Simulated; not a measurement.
# Timings for AlSiNH3OCl: HF and r²SCAN

AlSiNH3OCl has 8 atoms, and is taken here as neutral and with spin multiplicity 1. A run at the r²SCAN-D4/def2-SVP level (97 basis functions) needed 2.1 s, on 2 threads of an Arm Neoverse V2. Every run below took under ten seconds.

Neighbour distances include: Al–Cl 2.04 Å, Si–N 1.62 Å, Al–N 1.76 Å, Al–H 1.53 Å. No bond of normal length joins AlSiNHCl and H2O, which come within 2.53 Å. Single points, run with an electronic-structure code. Hardware for each run: 2 threads of an Arm Neoverse V2.
- r²SCAN-D4 (def2-SVP, 97 functions; no search from other starts): 2.1 s; energy −1123.42729 hartree, HOMO–LUMO gap 4.15 eV
- HF (STO-3G, 40 functions): 0.16 s; energy −1108.57616 hartree

No cost ratio is given, since the runs differ in settings.

The r²SCAN-D4/def2-SVP run was launched with `dft run input.yaml --threads 2 --pin off --max-ram 4350MiB --events-out events.jsonl --progress --plain --runs-dir runs`.

Each time is the wall time of a single run on a host shared with other jobs, which makes it rough. The times of the program are those of a development build of December 2026. Unless noted, its times include a search for a lower state from other starts. The results hold for the settings shown, and need not be converged.
